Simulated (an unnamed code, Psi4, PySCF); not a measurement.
# How long does CCSD(T) take for C3H3?

C3H3 (SMILES C#C[CH2+]) has 6 atoms, and is taken here with a charge of +1 and with spin multiplicity 1.

Neighbour distances at the start: C–C 1.22 to 1.34 Å, C–H 1.08 to 1.09 Å. Geometry optimisations, run with the unnamed code.

| Method | Basis | Energy (hartree) | Correlation energy (hartree) | Wall time | Hardware | Notes |
| --- | --- | --- | --- | --- | --- | --- |
| PBE-D4 | def2-TZVPP (135 functions) | −115.57375 | – | 6.8 s | 2 threads, Intel Xeon Platinum 8488C (Sapphire Rapids) |  |
| r²SCAN-D4 | def2-TZVPP (135 functions) | −115.65284 | – | 9.5 s | 2 threads, Intel Xeon Platinum 8488C (Sapphire Rapids) |  |
| B3LYP-D4 | def2-TZVPP (135 functions) | −115.73845 | – | 8.0 s | 2 threads, Intel Xeon Platinum 8488C (Sapphire Rapids) |  |
| B2PLYP | def2-TZVPP (135 functions) | −115.62585 | – | 25 s | 2 threads, Intel Xeon Platinum 8488C (Sapphire Rapids) | 3 frozen orbitals |
| MP2 | def2-TZVPP (135 functions) | −115.41805 | −0.42507 | 13 s | 2 threads, Arm Neoverse V1 | 3 frozen orbitals |
| CCSD(T) | cc-pV(T+d)Z | −115.46445 | −0.47553 | 98 s | 4 threads, Arm Neoverse V1 | 3 frozen orbitals |

No ratio to PBE-D4/def2-TZVPP is drawn for the higher levels, because of different hardware or settings or possibly different numbers of steps.

Another geometry was used too. Neighbour distances: C–C 1.22 to 1.36 Å, C–H 1.06 to 1.08 Å. Single points, computed with the unnamed code. Settings: def2-SVPD (84 functions). Hardware for each run: 1 thread of an Arm Neoverse V1.

| Method | Energy (hartree) | Correlation energy (hartree) | HOMO–LUMO gap (eV) | Wall time | Notes |
| --- | --- | --- | --- | --- | --- |
| PBE | −115.44383 | – | 2.05 | 3.6 s |  |
| HF | −114.86292 | – | 11.38 | 1.6 s |  |
| RPA@PBE | −115.45326 | −0.61862 | – | 7.2 s | 3 frozen orbitals |

No ratio to PBE is drawn for RPA@PBE, because of searches for a lower state.

The geometry is the same as just above. Single points, computed with Psi4 1.11. Settings: def2-SVPD (84 functions).

| Method | Energy (hartree) | Correlation energy (hartree) | HOMO–LUMO gap (eV) | Notes |
| --- | --- | --- | --- | --- |
| PBE | −115.44383 | – | 2.05 | also forces |
| r²SCAN | −115.52000 | – | 2.50 | also forces |
| B3LYP | −115.60430 | – | 3.93 | also forces |
| DSD-PBEP86 | −115.34300 | – | – | 3 frozen orbitals; density fitting for correlation |
| MP2 | −115.22898 | −0.36605 | – | 3 frozen orbitals |
| MP3 | −115.24989 | −0.38697 | – | 3 frozen orbitals |
| CCSD | −115.25662 | −0.39369 | – | 3 frozen orbitals |

No ratio to PBE is drawn for the higher levels, since the runs differ in hardware or settings. MP2 gives 93 % of the correlation energy of CCSD. A busy host probably lengthened the runs of MP2 and CCSD.

The geometry is the same as just above. Single points, computed with PySCF 2.14.0. Settings: def2-SVPD (84 functions). Each one ran with 1 thread of an Arm Neoverse V2.

| Method | Energy (hartree) | Correlation energy (hartree) | HOMO–LUMO gap (eV) | Notes |
| --- | --- | --- | --- | --- |
| PBE | −115.44383 | – | 2.05 |  |
| r²SCAN | −115.51999 | – | 2.50 |  |
| B3LYP | −115.60430 | – | 3.93 |  |
| B2PLYP | −115.47743 | – | – | 3 frozen orbitals |
| CCSD(T) | −115.27630 | −0.41338 | – | 3 frozen orbitals |

The CCSD(T)/def2-SVPD run was launched with `OMP_NUM_THREADS=1 python calc.py`.

Times are wall-clock times, each measured once on a shared host, where other jobs can slow it. The times of the unnamed code are those of a development build of December 2026. Unless noted, its times include a search for a lower state from other starts. The results hold for the settings shown, and need not be converged.
